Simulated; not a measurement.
C2H6FS: results and run times by method

C2H6FS has 10 atoms, and is taken here with a charge of −1 and with spin multiplicity 1. A run at the CCSD(T)/def2-TZVPPD level (267 basis functions) took 2.1 min, on 4 threads of a virtual AMD Turin. Every run below took under five minutes.

Neighbour distances: C–C 1.39 Å, S–H 1.34 to 1.46 Å, C–H 1.09 Å. No bond of normal length joins F, C2H4 and H2S, which come within 1.73 Å. The geometry comes from a search for a transition state. Single points, run with an electronic-structure code. Each run used 4 threads of a virtual AMD Turin.

Method     Basis                        Energy (hartree)  Correlation energy (hartree)  HOMO–LUMO gap (eV)  Wall time  Notes
LDA        def2-TZVPPD (267 functions)  −575.16390        –                             –                   1.4 s
PBE-D4     def2-TZVPPD (267 functions)  −577.56288        –                             –                   1.8 s
B97M-V     def2-TZVPPD (267 functions)  −577.78839        –                             –                   6.5 s
r²SCAN-D4  def2-TZVPPD (267 functions)  −577.81079        –                             –                   3.0 s
HF         STO-3G (30 functions)        −569.17506        –                             –                   0.20 s
B3LYP-D4   def2-TZVPPD (267 functions)  −577.96900        –                             –                   2.5 s
PBE0-D4    def2-TZVPPD (267 functions)  −577.59363        –                             4.56                2.6 s
ωB97M-V    def2-TZVPPD (267 functions)  −577.82075        –                             –                   6.0 s
PBE-QIDH   def2-TZVPPD (267 functions)  −577.47518        –                             –                   5.5 s      8 frozen orbitals
MP2        def2-QZVPPD (469 functions)  −577.13137        −0.90655                      –                   21 s       8 frozen orbitals
RPA@PBE    def2-TZVPPD (267 functions)  −577.52857        −1.37702                      –                   5.0 s      8 frozen orbitals
CCSD(T)    def2-TZVPPD (267 functions)  −577.12535        −0.91864                      –                   2.1 min    8 frozen orbitals

With matching settings and hardware, PBE-QIDH/def2-TZVPPD took about 3.1 times as long as PBE-D4/def2-TZVPPD, RPA@PBE/def2-TZVPPD about 2.7 times and CCSD(T)/def2-TZVPPD about 69 times. No ratio to PBE-D4/def2-TZVPPD is drawn for MP2/def2-QZVPPD, since the runs differ in settings.

The CCSD(T)/def2-TZVPPD run was launched with:
    dft run in.yaml --threads 4 --pin off --events-out ev --progress --plain --max-ram 9574MiB

Times are wall-clock times, each measured once on a shared host, where other jobs can slow it. The program was a development build of December 2026, and later builds may differ in speed. Unless noted, its times include a search for a lower state from other starts. Results belong to these settings; their convergence is not shown here.
